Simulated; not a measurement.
What PBE and PBE0 cost for K3H4

K3H4 has 7 atoms, and is taken here as neutral and with spin multiplicity 2. A run at the PBE0-D4/def2-TZVPD level (144 basis functions) needed 6.0 s, on 4 threads of an Arm Neoverse V1, building on an earlier run. Every run below took under a minute.

Neighbour distances: K–K 3.65 Å, K–H 2.61 to 2.65 Å. Single points, computed with an electronic-structure code. Settings: def2-TZVPD (144 functions); unrestricted; no search from other starts; started from an earlier run. Each run used 4 threads of an Arm Neoverse V1.

Method     Energy (hartree)  Wall time
PBE-D4     −1801.38006       3.9 s
r²SCAN-D4  −1801.92706       11 s
PBE0-D4    −1801.51180       6.0 s

No ratio to PBE-D4 is drawn for r²SCAN-D4 or PBE0-D4, because of a start from an earlier run.

The PBE0-D4 run was launched with:
    dft run in.yaml --threads 4 --pin off --events-out ev --progress --plain --max-ram 3916MiB

Times are wall-clock times, each measured once on a shared host, where other jobs can slow it. The program was a development build of December 2026, and later builds may differ in speed. The results hold for the settings shown, and need not be converged.
